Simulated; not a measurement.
# GaAlH2Cl2 at 3 levels of theory: results, times and hardware

GaAlH2Cl2 (SMILES [Cl][AlH2-][Ga+][Cl]) has 6 atoms, and is taken here as neutral and with spin multiplicity 1. A run at the CCSD(T)/def2-SVP level (96 basis functions) finished in 14 s, on 1 thread of an Arm Neoverse N1. Every run below took under a minute.

Neighbour distances: Ga–Cl 2.16 Å, Ga–Al 2.65 Å, Al–Cl 2.19 Å, Al–H 1.58 Å. Single points, computed with an electronic-structure code. Hardware for each run: 1 thread of an Arm Neoverse N1.
- MP2 (def2-TZVPP, 202 functions; 24 frozen orbitals): 15 s; energy −3086.16380 hartree, correlation energy −0.67066 hartree
- CCSD(T) (def2-SVP, 96 functions; 24 frozen orbitals): 14 s; energy −3085.42349 hartree, correlation energy −0.57870 hartree

No cost ratio is given, since the runs differ in settings.

Another geometry was used too. Neighbour distances: Ga–Cl 2.14 Å, Ga–Al 2.66 Å, Al–Cl 2.04 Å, Al–H 1.55 Å. Single point, run with an electronic-structure code. Settings: def2-SVP (96 functions); no search from other starts. r²SCAN-D4 took 5.7 s on 1 thread of an Arm Neoverse N1. Result: energy −3088.29959 hartree, HOMO–LUMO gap 4.40 eV.

The CCSD(T)/def2-SVP run was launched with `dft run input.yaml --threads 1 --pin off --max-ram 2610MiB --events-out events.jsonl --progress --plain --runs-dir runs`.

Times are wall-clock times, each measured once on a host shared with other jobs, which makes it rough. The times of the program are those of a development build of December 2026. Unless noted, its times include a search for a lower state from other starts. The results hold for the settings shown, and need not be converged.
